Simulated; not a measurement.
# C2H6S2W: results and run times by method

C2H6S2W has 11 atoms, and is taken here with a charge of +1 and with spin multiplicity 2. A run at the PBE0-D4/def2-TZVP level (212 basis functions) finished in 13 s, on 4 threads of an Arm Neoverse V1.

Neighbour distances: W–S 2.14 Å, W–C 2.11 Å, C–H 1.10 to 1.11 Å. Single points, computed with an electronic-structure code. Settings: def2-TZVP (212 functions); unrestricted; no search from other starts; core potential. Each run used 4 threads of an Arm Neoverse V1.
- PBE-D4 (started from an earlier run): 6.0 s; energy −942.75605 hartree
- B97M-V (started from an earlier run): 28 s; energy −942.94270 hartree
- PBE0-D4: 13 s; energy −942.75822 hartree

No ratio to PBE-D4 is drawn for B97M-V or PBE0-D4, because of different settings or a start from an earlier run.

The PBE0-D4 run was launched with `dft run in.yaml --threads 4 --pin off --events-out ev --progress --plain --max-ram 4787MiB`.

Each time is the wall time of a single run on a host shared with other jobs, which makes it rough. The times of the program are those of a development build of December 2026. Results belong to these settings; their convergence is not shown here.
